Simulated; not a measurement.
# What PBE and PBE0 cost for C2H6CuN

C2H6CuN has 10 atoms, and is taken here as neutral and with spin multiplicity 3, which need not be its ground state. A run at the PBE0-D4/def2-TZVP level (174 basis functions) took 8.0 s, on 4 threads of an Arm Neoverse V2.

Neighbour distances include: Cu–N 1.78 Å, Cu–C 2.01 Å, C–C 1.38 Å, N–H 1.01 Å. Single points, run with an electronic-structure code. Settings: def2-TZVP (174 functions); unrestricted; no search from other starts. Each one ran with 4 threads of an Arm Neoverse V2.
- PBE-D4 (started from an earlier run): 3.1 s; energy −1774.63384 hartree
- r²SCAN-D4 (started from an earlier run): 7.0 s; energy −1774.96059 hartree
- PBE0-D4: 8.0 s; energy −1774.63555 hartree

No ratio to PBE-D4 is drawn for r²SCAN-D4 or PBE0-D4, because of different settings or a start from an earlier run.

The PBE0-D4 run was launched with `dft run in.yaml --threads 4 --pin off --events-out ev --progress --plain --max-ram 3916MiB`.

Times are wall-clock times, each measured once on a host shared with other jobs, which makes it rough. The times of the program are those of a development build of December 2026. The results hold for the settings shown, and need not be converged.
